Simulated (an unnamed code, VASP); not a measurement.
How long does HSE06 take for Zn2Ga3AlO8?

The system is a periodic cell of composition Zn2Ga3AlO8. A run at the HSE06 level (56 atoms, 1×1×1 shifted k mesh) finished in 2.4 min in the unnamed code, on 7 threads of an Arm Neoverse V2.

Cell: 56 atoms, space group P-43m, edges of 8.278 Å, angles of 90°, 10.13 Å³ per atom. Single point with forces, populations and analysis of states, computed with the unnamed code. Settings: plane waves to 420 eV with PAW; a 1×1×1 shifted k mesh; no spin polarisation; symmetry off. HSE06 took 2.4 min on 7 threads of an Arm Neoverse V2. Result: gap 5.81 eV, largest force 0.288 eV/Å.

The cell is the same as above. Single point with forces and stress, computed with VASP 6.6.1. Settings: plane waves to 700 eV with PAW (Al, Ga_d, O, Zn); a 1×1×1 shifted k mesh; no spin polarisation; symmetry off. PBEsol result: gap 3.94 eV, pressure 0.5 GPa, largest force 0.052 eV/Å.

The HSE06 run was launched with:
    dft run in.yaml --threads 7 --pin off --max-ram 13300MiB --runs-dir r --events-out ev --progress --plain

Times are wall-clock times, each measured once on a host shared with other jobs, which makes it rough. The times of the unnamed code are those of a development build of December 2026. Gaps are read on the k mesh, which can miss the band edges. The 1×1×1 mesh is coarse, and a denser one would cost more. The results hold for the settings shown, and need not be converged.
